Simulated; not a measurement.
# The cost of calculations on LuTlTe3

The system is a crystal of composition LuTlTe3. A relaxation of cell and atoms at the r²SCAN+rVV10 level (10 atoms, 6×6×2 k mesh) needed 4.6 min, on 4 threads of an Arm Neoverse V1. Every run below took under five minutes.

Starting cell: 10 atoms, space group Cmcm, edges of 7.995, 7.995 and 9.947 Å, angles of 90°, 90° and 151.3°, 30.49 Å³ per atom. Relaxation of cell and atoms, computed with an electronic-structure code. Further output: fields on a grid. Settings: plane waves to 500 eV with PAW; a 6×6×2 k mesh; no spin polarisation. r²SCAN+rVV10 took 4.6 min on 4 threads of an Arm Neoverse V1. Result: relaxed volume 31.12 Å³/atom, no gap.

Starting cell: 10 atoms, space group Cmcm, edges of 7.607, 7.607 and 10.490 Å, angles of 90°, 90° and 145.9°, 34.03 Å³ per atom. Relaxation of cell and atoms, computed with an electronic-structure code. Settings: plane waves to 420 eV with PAW; a 6×6×2 k mesh; no spin polarisation. PBEsol took 3.3 min on 4 threads of an Arm Neoverse V1. Result: relaxed volume 30.49 Å³/atom, no gap.

The r²SCAN+rVV10 run was launched with `dft run input.yaml --threads 4 --pin off --max-ram 4608MiB --backend cpu --events-out ev --progress --plain --runs-dir out`.

Each time is the wall time of a single run on a shared host, where other jobs can slow it. The program was a development build of December 2026, and later builds may differ in speed. The results hold for the settings shown, and need not be converged.
